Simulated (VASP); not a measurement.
# The cost of calculations on Cs3AlF6

The system is a disordered cell of composition Cs3AlF6. A run at the r²SCAN level (10 atoms, 3×3×4 shifted k mesh) took 17 min in VASP, with 1 MPI rank on an AMD EPYC (Zen 5).

Cell: 10 atoms, edges of 5.901, 6.566 and 5.938 Å, angles of 99.4°, 96.4° and 95°, 22.43 Å³ per atom. Single point with forces and stress, run with VASP 6.6.1. Settings: plane waves to 520 eV with PAW (Al, Cs_sv, F); a 3×3×3 k mesh; no spin polarisation. PBE took 2.7 min with 1 MPI rank on an Intel Xeon 6975P-C (Granite Rapids). Result: no gap, pressure 2.8 GPa, largest force 4.777 eV/Å.

The forces show that the atoms are well away from equilibrium.

Another structure of this composition: 10 atoms, edges of 5.607, 7.597 and 5.485 Å, angles of 81.4°, 89.7° and 96.4°, 22.95 Å³ per atom. Single point with forces and stress, computed with VASP 6.6.1. Settings: plane waves to 580 eV with PAW (Al, Cs_sv, F); a 3×3×4 shifted k mesh; no spin polarisation. r²SCAN took 17 min with 1 MPI rank on an AMD EPYC (Zen 5). Result: gap 0.04 eV, pressure 6.0 GPa, largest force 6.853 eV/Å.

The forces show that the atoms are well away from equilibrium. The time of r²SCAN includes a first step with PBE, which took 4.9 min.

Each step of the r²SCAN run was launched with `mpirun -np 1 vasp_std > vasp.out`.

Each time is the wall time of a single run on a host shared with other jobs, which makes it rough. Gaps lie between the cell's highest filled and lowest empty level on the k mesh. Results belong to these settings; their convergence is not shown here.
